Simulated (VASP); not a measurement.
# Timings for PO2: PBE and r²SCAN

The system is a crystal of composition PO2. A run at the r²SCAN level (3 atoms, 12×12×12 k mesh) finished in 90 s in VASP, with 1 MPI rank on an Intel Xeon.

Cell: 3 atoms, space group Fm-3m, edges of 3.353 Å, angles of 60°, 8.89 Å³ per atom. Single points, run with VASP 6.6.1. Settings: no spin polarisation. Hardware for each run: 1 MPI rank on an Intel Xeon.
- PBE (plane waves to 600 eV with PAW (O, P); 39×39×39 mesh): 9.9 min; no gap, pressure 3.2 GPa
- r²SCAN (plane waves to 660 eV with PAW (O, P); 12×12×12 mesh): 90 s; no gap, pressure −1.8 GPa

No ratio is drawn from the two times, since the runs differ in settings. The time of r²SCAN includes a first step with PBE, which took 20 s.

Each step of the r²SCAN run was launched with `mpirun -np 1 vasp_std > vasp.out`.

Each time is the wall time of a single run on a host shared with other jobs, which makes it rough. Results belong to these settings; their convergence is not shown here.
